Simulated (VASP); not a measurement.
# O2Br: results and run times by method

The system is a crystal of composition O2Br. A run at the r²SCAN level (3 atoms, 11×11×11 k mesh) took 2.7 min in VASP, with 1 MPI rank on an AMD EPYC (Zen 4).

Cell: 3 atoms, space group Fm-3m, edges of 3.716 Å, angles of 60°, 12.09 Å³ per atom. Single points, run with VASP 6.6.1. Settings: no spin polarisation.

| Method | Basis | k mesh | Gap (eV) | Pressure (GPa) | Wall time | Hardware |
| --- | --- | --- | --- | --- | --- | --- |
| PBE | PAW (Br, O), 600 eV | 36×36×36 | none | 2.1 | 7.3 min | 1 MPI rank, Intel Xeon |
| r²SCAN | PAW (Br, O), 660 eV | 11×11×11 | none | −1.7 | 2.7 min | 1 MPI rank, AMD EPYC (Zen 4) |

No ratio is drawn from the two times, since the runs differ in hardware and settings. The time of r²SCAN includes a first step with PBE, which took 37 s.

Each step of the r²SCAN run was launched with `mpirun -np 1 vasp_std > vasp.out`.

Each time is the wall time of a single run on a host shared with other jobs, which makes it rough. Results belong to these settings; their convergence is not shown here.
